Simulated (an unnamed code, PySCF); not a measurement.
# The cost of calculations on C6H7N

C6H7N (SMILES N#CCC=C1CC1) has 14 atoms, and is taken here as neutral and with spin multiplicity 1.

Neighbour distances: C–N 1.14 Å, C–C 1.31 to 1.52 Å, C–H 1.08 to 1.10 Å. Single points, run with the unnamed code. Hardware for each run: 4 threads of an Arm Neoverse V1.
- r²SCAN-D4 (def2-SVP, 133 functions; no search from other starts): 1.8 s; energy −287.12937 hartree
- HF (STO-3G, 42 functions): 0.14 s; energy −282.13767 hartree

No ratio is drawn from the two times, since the runs differ in settings.

Neighbour distances: C–N 1.14 Å, C–C 1.31 to 1.52 Å, C–H 1.08 to 1.10 Å. TDDFT calculation with polarisability, computed with PySCF 2.14.0 (with in-house routines). Settings: def2-SVPD (196 functions); density fitting; PBE0 (6 singlets and 2 triplets) on 1 thread of an Intel Xeon Platinum 8259CL (Cascade Lake). Result: lowest singlet excitation 6.71 eV, HOMO–LUMO gap 7.52 eV.

The r²SCAN-D4/def2-SVP run was launched with `dft run input.yaml --threads 4 --pin off --max-ram 8700MiB --events-out events.jsonl --progress --plain --runs-dir runs`.

Times are wall-clock times, each measured once on a shared host, where other jobs can slow it. The unnamed code was a development build of December 2026, and later builds may differ in speed. Unless noted, its times include a search for a lower state from other starts. Results belong to these settings; their convergence is not shown here.
